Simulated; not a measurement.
# How long does r²SCAN take for AlSeCl2F?

AlSeCl2F (SMILES F[Se][Al]([Cl])[Cl]) has 5 atoms, and is taken here as neutral and with spin multiplicity 1. A run at the r²SCAN-D4/def2-SVP level (100 basis functions) finished in 2.9 s, on 1 thread of an Intel Xeon at 2.7 GHz.

Neighbour distances: Al–Se 2.34 Å, Se–F 1.84 Å, Al–Cl 2.01 to 2.02 Å. Single points, computed with an electronic-structure code. Each run used 1 thread of an Intel Xeon at 2.7 GHz.

| Method | Basis | Energy (hartree) | HOMO–LUMO gap (eV) | Wall time | Notes |
| --- | --- | --- | --- | --- | --- |
| r²SCAN-D4 | def2-SVP (100 functions) | −3663.51192 | 2.97 | 2.9 s | no search from other starts |
| HF | STO-3G (50 functions) | −3619.96125 | – | 0.71 s |  |

No cost ratio is given, since the runs differ in settings.

The r²SCAN-D4/def2-SVP run was launched with `dft run input.yaml --threads 1 --pin off --max-ram 2610MiB --events-out events.jsonl --progress --plain --runs-dir runs`.

Times are wall-clock times, each measured once on a host shared with other jobs, which makes it rough. The times of the program are those of a development build of December 2026. Unless noted, its times include a search for a lower state from other starts. The results hold for the settings shown, and need not be converged.
